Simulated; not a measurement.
# How long does CCSD(T) take for C3H5O?

C3H5O has 9 atoms, and is taken here with a charge of +1 and with spin multiplicity 1. A run at the CCSD(T)/def2-TZVPP level (194 basis functions) finished in 48 s, on 2 threads of an Arm Neoverse V2. Every run below took under a minute.

Neighbour distances: C–O 1.42 to 1.50 Å, C–C 1.33 Å, O–H 0.98 Å, C–H 1.09 Å. Single points, run with an electronic-structure code. Settings: def2-TZVPP (194 functions). Each run used 2 threads of an Arm Neoverse V2.
- PBE-D4: 1.6 s; energy −191.87501 hartree
- r²SCAN-D4: 3.1 s; energy −191.99801 hartree
- B3LYP-D4: 2.0 s; energy −192.12891 hartree
- PBE0-D4: 2.0 s; energy −191.88759 hartree, HOMO–LUMO gap 4.91 eV
- ωB97M-V: 6.5 s; energy −192.04134 hartree
- CCSD(T) (4 frozen orbitals): 48 s; energy −191.73417 hartree, correlation energy −0.74101 hartree

At the same numerical settings on the same kind of machine, r²SCAN-D4 took about 1.9 times as long as PBE-D4, ωB97M-V about 4.1 times and CCSD(T) about 30 times.

The CCSD(T) run was launched with `dft run in.yaml --threads 2 --pin off --events-out ev --progress --plain --max-ram 4352MiB`.

Times are wall-clock times, each measured once on a host shared with other jobs, which makes it rough. The times of the program are those of a development build of December 2026. Unless noted, its times include a search for a lower state from other starts. Results belong to these settings; their convergence is not shown here.
